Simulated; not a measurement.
# C4H7NO3S: results and run times by method

C4H7NO3S (SMILES COC(OC=O)C(N)=S) has 16 atoms, and is taken here as neutral and with spin multiplicity 3, which need not be its ground state. A run at the PBE0/def2-SVPD level (252 basis functions) took 59 s, on 4 threads of an Arm Neoverse V1. Every run below took under five minutes.

Neighbour distances include: C–S 1.65 Å, C–O 1.20 to 1.44 Å, C–N 1.34 Å, C–C 1.53 Å. Single point, computed with an electronic-structure code. Settings: def2-SVPD (252 functions); unrestricted. PBE0 took 59 s on 4 threads of an Arm Neoverse V1. Result: energy −834.10529 hartree.

Another geometry was used too. Neighbour distances include: C–S 1.63 Å, C–O 1.19 to 1.44 Å, C–N 1.33 Å, C–C 1.52 Å. Single point, computed with an electronic-structure code. Settings: def2-SVP (165 functions); unrestricted; no search from other starts. r²SCAN-D4 took 8.1 s on 4 threads of an Arm Neoverse V1. Result: energy −834.42928 hartree.

The PBE0/def2-SVPD run was launched with `dft run input.yaml --threads 4 --pin off --max-ram 7830MiB --events-out events.jsonl --progress --plain --runs-dir runs`.

Each time is the wall time of a single run on a host shared with other jobs, which makes it rough. The times of the program are those of a development build of December 2026. Unless noted, its times include a search for a lower state from other starts. Results belong to these settings; their convergence is not shown here.
